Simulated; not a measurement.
# How long does r²SCAN take for Zr2N2Se?

The system is a crystal of composition Zr2N2Se. A relaxation of cell and atoms at the r²SCAN level (10 atoms, 12×12×4 k mesh) needed 2.4 min, on 1 thread of an Arm Neoverse V2. Every run below took under five minutes.

Starting cell: 10 atoms, space group P6_3/mmc, edges of 3.654, 3.654 and 13.262 Å, angles of 90°, 90° and 120°, 15.33 Å³ per atom. Relaxations of cell and atoms, computed with an electronic-structure code. Settings: a 12×12×4 k mesh; no spin polarisation.

| Method | Basis | Relaxed volume (Å³/atom) | Gap (eV) | Wall time | Hardware |
| --- | --- | --- | --- | --- | --- |
| PBE | PAW, 420 eV | 15.44 | 0.37 | 2.9 min | 1 thread, Arm Neoverse V1 |
| r²SCAN | PAW, 500 eV | 15.32 | 0.67 | 2.4 min | 1 thread, Arm Neoverse V2 |

No ratio is drawn from the two times, since the runs differ in hardware and settings.

The r²SCAN run was launched with `dft run input.yaml --threads 1 --pin off --max-ram 2560MiB --backend cpu --events-out ev --progress --plain --runs-dir out`.

Each time is the wall time of a single run on a host shared with other jobs, which makes it rough. The times of the program are those of a development build of December 2026. Gaps are read on the k mesh, which can miss the band edges. The results hold for the settings shown, and need not be converged.
